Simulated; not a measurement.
# What PBE and PBE0 cost for C2H5Al

C2H5Al has 8 atoms, and is taken here as neutral and with spin multiplicity 3, which need not be its ground state. A run at the PBE0-D4/def2-TZVP level (129 basis functions) needed 2.0 s, on 4 threads of an Arm Neoverse V1.

Neighbour distances: Al–C 1.94 Å, C–C 1.34 Å, Al–H 1.59 Å, C–H 1.09 Å. Single points, run with an electronic-structure code. Settings: def2-TZVP (129 functions); unrestricted; no search from other starts. Each run used 4 threads of an Arm Neoverse V1.
- PBE-D4 (started from an earlier run): 3.2 s; energy −321.23883 hartree
- r²SCAN-D4 (started from an earlier run): 3.8 s; energy −321.41881 hartree
- PBE0-D4: 2.0 s; energy −321.27951 hartree

No ratio to PBE-D4 is drawn for r²SCAN-D4 or PBE0-D4, because of different settings or a start from an earlier run.

The PBE0-D4 run was launched with `dft run in.yaml --threads 4 --pin off --events-out ev --progress --plain --max-ram 3916MiB`.

Times are wall-clock times, each measured once on a shared host, where other jobs can slow it. The times of the program are those of a development build of December 2026. Results belong to these settings; their convergence is not shown here.
